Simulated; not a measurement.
# The cost of calculations on AgO2

The system is a crystal of composition AgO2. A run at the r²SCAN level (12 atoms, 6×6×6 k mesh) needed 17 s, on 1 thread of an Intel Xeon 6975P-C (Granite Rapids). Every run below took under a minute.

Cell: 12 atoms, space group Pa-3, edges of 5.383 Å, angles of 90°, 13.00 Å³ per atom. Single points with forces and stress, computed with an electronic-structure code. Settings: no spin polarisation. Hardware for each run: 1 thread of an Intel Xeon 6975P-C (Granite Rapids).
- PBE (plane waves to 420 eV with PAW; 4×4×4 mesh): 4.0 s; no gap, pressure 0.1 GPa, largest force 0.008 eV/Å
- r²SCAN (plane waves to 500 eV with PAW; 6×6×6 mesh): 17 s; no gap, pressure −4.8 GPa, largest force 0.253 eV/Å

No ratio is drawn from the two times, since the runs differ in settings.

The r²SCAN run was launched with `dft run input.yaml --threads 1 --pin off --max-ram 2560MiB --backend cpu --events-out ev --progress --plain --runs-dir out`.

Times are wall-clock times, each measured once on a shared host, where other jobs can slow it. The program was a development build of December 2026, and later builds may differ in speed. The results hold for the settings shown, and need not be converged.
